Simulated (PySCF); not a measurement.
# Timings for C5H9HfN2: HF and TPSS

C5H9HfN2 has 17 atoms, and is taken here with a charge of +1 and with spin multiplicity 1. A run at the TPSS level (175 basis functions) needed 32 s in PySCF, on 4 threads of an Arm Neoverse V1, building on an earlier run.

Neighbour distances include: Hf–N 2.02 Å, Hf–C 2.47 to 2.51 Å, C–C 1.40 to 1.43 Å, N–H 1.02 Å. Single points with forces, computed with PySCF 2.14.0. Settings: Hf def2-SVP with ECP60, C def2-SVP, H def2-SVP, N def2-SVP (175 functions); density fitting; started from an earlier run. Each one ran with 4 threads of an Arm Neoverse V1.

| Method | Energy (hartree) | HOMO–LUMO gap (eV) | Wall time |
| --- | --- | --- | --- |
| TPSS | −353.14156 | 1.45 | 32 s |
| HF | −350.57327 | 9.12 | 5.6 s |

No cost ratio is given, because of a start from an earlier run.

The TPSS run was launched with `OMP_NUM_THREADS=4 python run.py`.

Each time is the wall time of a single run on a shared host, where other jobs can slow it. The results hold for the settings shown, and need not be converged.
